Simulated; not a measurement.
# Zn8Al16O31 at 2 levels of theory: results, times and hardware

The system is a supercell of composition Zn8Al16O31 with a charge of +1 per cell. A run at the HSE06 level (55 atoms, 1×1×1 shifted k mesh) finished in 32 s, on one NVIDIA H100 GPU and 2 threads of an AMD EPYC 7R13 (Zen 3). Every run below took under a minute.

Cell: 55 atoms, edges of 8.091 Å, angles of 90°, 9.63 Å³ per atom. Single point with forces, populations and analysis of states, run with an electronic-structure code. Settings: plane waves to 420 eV with PAW; a 1×1×1 shifted k mesh; spin-polarised; symmetry off. HSE06 took 32 s on one NVIDIA H100 GPU and 2 threads of an AMD EPYC 7R13 (Zen 3). Result: gap 2.15 eV, largest force 0.255 eV/Å, net moment 1.00 μB.

Starting cell: 55 atoms, edges of 8.091 Å, angles of 90°, 9.63 Å³ per atom. Its atoms' positions may differ from those above. Relaxation of the atoms, run with an electronic-structure code. Further output: populations. Settings: plane waves to 420 eV with PAW; a 1×1×1 shifted k mesh; spin-polarised; symmetry off. PBEsol took 11 s on one NVIDIA H100 GPU and 2 threads of an AMD EPYC 7R13 (Zen 3). Result: gap 1.00 eV, net moment 1.00 μB.

The HSE06 run was launched with `dft run in.yaml --threads 2 --pin off --max-ram 20900MiB --runs-dir r --events-out ev --progress --plain --backend cuda --devices 0, --max-vram 18GiB`.

Times are wall-clock times, each measured once on a shared host, where other jobs can slow it. Other jobs may have used the GPU too. The times of the program are those of a development build of December 2026. With spin, its times can include a search for a lower state. Gaps lie between the cell's highest filled and lowest empty level on the k mesh. The 1×1×1 mesh is coarse, and a denser one would cost more. Results belong to these settings; their convergence is not shown here.
